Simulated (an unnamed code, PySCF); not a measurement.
C3H8O2SSi at 4 levels of theory: results, times and hardware

C3H8O2SSi (SMILES O[SiH](O)SC1CC1) has 15 atoms, and is taken here as neutral and with spin multiplicity 1. A run at the CCSD(T)/def2-SVP level (146 basis functions) took 25 s in the unnamed code, on 4 threads of an Arm Neoverse V2.

Neighbour distances include: Si–S 2.14 Å, C–S 1.80 Å, Si–O 1.65 to 1.66 Å, C–C 1.50 Å. Single points, computed with the unnamed code. Each one ran with 4 threads of an Arm Neoverse V2.

Method   Basis                       Energy (hartree)  Correlation energy (hartree)  Wall time  Notes
MP2      def2-TZVPP (351 functions)  −955.97017        −1.28012                      7.5 s      15 frozen orbitals
CCSD(T)  def2-SVP (146 functions)    −955.21953        −1.10350                      25 s       15 frozen orbitals

No ratio is drawn from the two times, since the runs differ in settings.

Another geometry was used too. Neighbour distances include: Si–S 2.15 Å, Si–O 1.61 to 1.62 Å, C–S 1.80 Å, C–C 1.49 to 1.50 Å. NMR calculation with field gradients and fields on a grid, computed with PySCF 2.14.0 (with in-house routines). Settings: pcSseg-1 (173 functions); density fitting; PBE0. Result: mean C shielding 176.1 ppm, mean H shielding 30.00 ppm, HOMO–LUMO gap 7.20 eV.

Another geometry was used too. Neighbour distances include: Si–S 2.15 Å, C–S 1.80 Å, Si–O 1.61 to 1.62 Å, C–C 1.49 to 1.50 Å. Single point, run with the unnamed code. Settings: def2-SVP (146 functions); no search from other starts. r²SCAN-D4 took 1.7 s on 4 threads of an Arm Neoverse V2. Result: energy −956.73313 hartree.

The CCSD(T)/def2-SVP run was launched with:
    dft run input.yaml --threads 4 --pin off --max-ram 7830MiB --events-out events.jsonl --progress --plain --runs-dir runs

Times are wall-clock times, each measured once on a shared host, where other jobs can slow it. The unnamed code was a development build of December 2026, and later builds may differ in speed. Unless noted, its times include a search for a lower state from other starts. Results belong to these settings; their convergence is not shown here.
